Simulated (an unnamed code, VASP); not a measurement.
How long does r²SCAN take for KCuO2?

The system is a crystal of composition KCuO2. A relaxation of cell and atoms at the r²SCAN+U level (8 atoms, 5×5×4 k mesh) finished in 42 min in VASP, with 4 MPI ranks on an Intel Xeon Platinum 8488C (Sapphire Rapids).

Starting cell: 8 atoms, space group Cmcm, edges of 6.229, 6.229 and 5.403 Å, angles of 90°, 90° and 139°, 17.19 Å³ per atom. Relaxation of cell and atoms, run with VASP 6.6.1. Settings: plane waves to 660 eV with PAW (Cu, K_sv, O); a 5×5×4 k mesh; no spin polarisation. r²SCAN+U (U = 6.28 eV on Cu) took 42 min with 4 MPI ranks on an Intel Xeon Platinum 8488C (Sapphire Rapids). Result: relaxed volume 16.97 Å³/atom, gap 1.83 eV.

The time of r²SCAN+U includes a first relaxation with PBE, which took 20 min.

Starting cell: 8 atoms, space group Cmcm, edges of 5.846, 5.846 and 5.818 Å, angles of 90°, 90° and 145.2°, 14.18 Å³ per atom. Relaxation of cell and atoms, run with the unnamed code. Settings: plane waves to 420 eV with PAW; a 6×6×4 k mesh; no spin polarisation; PBE-D3(BJ)+U (U = 4 eV on Cu). Result: relaxed volume 17.24 Å³/atom, gap 1.10 eV.

Each step of the r²SCAN+U run was launched with:
    mpirun -np 4 vasp_std > vasp.out

Each time is the wall time of a single run on a host shared with other jobs, which makes it rough. The unnamed code was a development build of December 2026. Gaps are read on the k mesh, which can miss the band edges. Results belong to these settings; their convergence is not shown here.
